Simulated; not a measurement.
# C2H3BN: results and run times by method

C2H3BN has 7 atoms, and is taken here as neutral and with spin multiplicity 2. A run at the CCSD(T)/def2-TZVPP level (166 basis functions) needed 2.5 min, on 2 threads of an Arm Neoverse V1. Every run below took under five minutes.

Neighbour distances include: C–N 1.32 Å, C–C 1.28 Å, B–N 1.43 Å, N–H 1.02 Å. Single points, run with an electronic-structure code. Settings: def2-TZVPP (166 functions); unrestricted. Each run used 2 threads of an Arm Neoverse V1.
- PBE-D4: 8.0 s; energy −157.30916 hartree
- r²SCAN-D4: 22 s; energy −157.42164 hartree
- B3LYP-D4: 6.5 s; energy −157.53668 hartree
- PBE0-D4: 12 s; energy −157.32109 hartree
- ωB97M-V: 35 s; energy −157.45719 hartree
- CCSD(T) (4 frozen orbitals): 2.5 min; energy −157.16659 hartree, correlation energy −0.61870 hartree

No ratio to PBE-D4 is drawn for the higher levels, because of different settings or searches for a lower state.

The CCSD(T) run was launched with `dft run in.yaml --threads 2 --pin off --events-out ev --progress --plain --max-ram 4352MiB`.

Each time is the wall time of a single run on a shared host, where other jobs can slow it. The times of the program are those of a development build of December 2026. Unless noted, its times include a search for a lower state from other starts. Results belong to these settings; their convergence is not shown here.
